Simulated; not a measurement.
# Timings for BaMg3: PBE and r²SCAN

The system is a periodic cell of composition BaMg3. A relaxation of cell and atoms at the r²SCAN level (4 atoms, 12×12×12 k mesh) took 82 s, on 1 thread of an Intel Xeon 6975P-C (Granite Rapids).

Starting cell: 4 atoms, edges of 5.543 Å, angles of 120.2°, 120.2° and 89.7°, 30.01 Å³ per atom. Relaxations of cell and atoms, run with an electronic-structure code. Settings: a 12×12×12 k mesh; no spin polarisation.
- PBE (plane waves to 420 eV with PAW): 1.9 min on 1 thread of an AMD EPYC 7R43 (Zen 3); relaxed volume 30.44 Å³/atom, no gap
- r²SCAN (plane waves to 500 eV with PAW): 82 s on 1 thread of an Intel Xeon 6975P-C (Granite Rapids); relaxed volume 30.48 Å³/atom, no gap

No cost ratio is given, since the runs differ in hardware and settings.

The r²SCAN run was launched with `dft run input.yaml --threads 1 --pin off --max-ram 3072MiB --backend cpu --events-out ev --progress --plain --runs-dir out`.

Each time is the wall time of a single run on a shared host, where other jobs can slow it. The program was a development build of December 2026, and later builds may differ in speed. Results belong to these settings; their convergence is not shown here.
